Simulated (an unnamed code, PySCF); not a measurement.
# What r²SCAN and CCSD(T) cost for C4H2F2N2

C4H2F2N2 (SMILES Fc1cncc(F)n1) has 10 atoms, and is taken here as neutral and with spin multiplicity 1. A run at the CCSD(T)/def2-SVP level (122 basis functions) finished in 48 s in the unnamed code, on 2 threads of an Intel Xeon at 2.7 GHz.

Neighbour distances: C–F 1.33 Å, C–N 1.32 to 1.33 Å, C–C 1.40 Å, C–H 1.09 Å. Single points, computed with the unnamed code. Hardware for each run: 2 threads of an Intel Xeon at 2.7 GHz.
- MP2 (def2-TZVPP, 276 functions; 8 frozen orbitals): 23 s; energy −462.07125 hartree, correlation energy −1.49389 hartree
- CCSD(T) (def2-SVP, 122 functions; 8 frozen orbitals): 48 s; energy −461.28118 hartree, correlation energy −1.25209 hartree

No cost ratio is given, since the runs differ in settings.

Another geometry was used too. Neighbour distances: C–F 1.33 Å, C–N 1.32 Å, C–C 1.39 Å, C–H 1.08 Å. NMR calculation, run with PySCF 2.14.0 (with in-house routines). Settings: pcSseg-1 (146 functions); density fitting; PBE0. Result: mean C shielding 35.8 ppm, mean H shielding 23.11 ppm, HOMO–LUMO gap 6.22 eV.

Neighbour distances: C–F 1.33 Å, C–N 1.32 Å, C–C 1.39 Å, C–H 1.08 Å. Single point, run with the unnamed code. Settings: def2-SVP (122 functions); no search from other starts. r²SCAN-D4 took 3.0 s on 2 threads of an Intel Xeon at 2.7 GHz. Result: energy −462.22881 hartree.

The CCSD(T)/def2-SVP run was launched with `dft run input.yaml --threads 2 --pin off --max-ram 4350MiB --events-out events.jsonl --progress --plain --runs-dir runs`.

Each time is the wall time of a single run on a host shared with other jobs, which makes it rough. The unnamed code was a development build of December 2026, and later builds may differ in speed. Unless noted, its times include a search for a lower state from other starts. Results belong to these settings; their convergence is not shown here.
